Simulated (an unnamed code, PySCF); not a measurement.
# What CCSD(T) cost for C4H5F3O

C4H5F3O (SMILES CC1(C(F)(F)F)CO1) has 13 atoms, and is taken here as neutral and with spin multiplicity 1. A run at the CCSD(T)/def2-SVP level (137 basis functions) needed 22 s in the unnamed code, on 2 threads of an Intel Xeon 6975P-C (Granite Rapids).

Neighbour distances: C–F 1.33 to 1.35 Å, C–O 1.39 to 1.40 Å, C–C 1.47 to 1.52 Å, C–H 1.08 to 1.09 Å. TDDFT calculations with polarisability, run with PySCF 2.14.0 (with in-house routines). Settings: def2-SVPD (212 functions); density fitting. Each run used 1 thread of an Arm Neoverse V1.
- B97-D (1 singlet and 5 triplets): lowest singlet excitation 7.14 eV, HOMO–LUMO gap 7.13 eV
- PBE0 (6 singlets and 2 triplets; also fields on a grid): lowest singlet excitation 8.20 eV, HOMO–LUMO gap 9.34 eV

Another geometry was used too. Neighbour distances: C–F 1.35 to 1.36 Å, C–O 1.43 Å, C–C 1.48 to 1.53 Å, C–H 1.11 Å. Single points, computed with the unnamed code. Hardware for each run: 2 threads of an Intel Xeon 6975P-C (Granite Rapids).
- MP2 (def2-TZVPP, 318 functions; 8 frozen orbitals): 8.7 s; energy −529.38869 hartree, correlation energy −1.63734 hartree
- CCSD(T) (def2-SVP, 137 functions; 8 frozen orbitals): 22 s; energy −528.46798 hartree, correlation energy −1.35422 hartree

No ratio is drawn from the two times, since the runs differ in settings.

Neighbour distances: C–F 1.33 to 1.35 Å, C–O 1.39 to 1.40 Å, C–C 1.47 to 1.52 Å, C–H 1.08 to 1.09 Å. Single point, run with the unnamed code. Settings: def2-SVP (137 functions); no search from other starts. r²SCAN-D4 took 1.4 s on 2 threads of an Intel Xeon 6975P-C (Granite Rapids). Result: energy −529.50859 hartree, HOMO–LUMO gap 8.28 eV.

The CCSD(T)/def2-SVP run was launched with `dft run input.yaml --threads 2 --pin off --max-ram 5220MiB --events-out events.jsonl --progress --plain --runs-dir runs`.

Times are wall-clock times, each measured once on a host shared with other jobs, which makes it rough. The unnamed code was a development build of December 2026, and later builds may differ in speed. Unless noted, its times include a search for a lower state from other starts. The results hold for the settings shown, and need not be converged.
